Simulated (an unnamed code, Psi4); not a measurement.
# The cost of calculations on C3H4Al

C3H4Al (SMILES C#[C][Al][CH3]) has 8 atoms, and is taken here as neutral and with spin multiplicity 2. A geometry optimisation at the PBE0-D4/def2-SVP level (80 basis functions) took 29 s in the unnamed code, on 1 thread of an Arm Neoverse V2.

Neighbour distances at the start: Al–C 1.93 to 1.98 Å, C–C 1.24 Å, C–H 1.08 to 1.11 Å. Geometry optimisations, computed with the unnamed code. Settings: def2-SVP (80 functions); unrestricted. Each one ran with 1 thread of an Arm Neoverse V2.

| Method | Energy (hartree) | Dipole (D) | Wall time |
| --- | --- | --- | --- |
| HF | −357.60986 | 0.10 | 18 s |
| PBE0-D4 | −358.63531 | 0.30 | 29 s |

No ratio is drawn from the two times, because of possibly different numbers of steps.

Another geometry was used too. Neighbour distances: Al–C 1.90 to 1.93 Å, C–C 1.21 Å, C–H 1.07 to 1.09 Å. Single point, run with Psi4 1.11. Settings: def2-SVP (80 functions); unrestricted; density fitting; r²SCAN-D4. Result: energy −358.78986 hartree, dipole 0.72 D.

The PBE0-D4 run was launched with `dft run input.yaml --threads 1 --pin off --max-ram 2560MiB --backend cpu --events-out ev --progress --plain --runs-dir out`.

Times are wall-clock times, each measured once on a host shared with other jobs, which makes it rough. The unnamed code was a development build of December 2026, and later builds may differ in speed. Unless noted, its times include a search for a lower state from other starts. The results hold for the settings shown, and need not be converged.
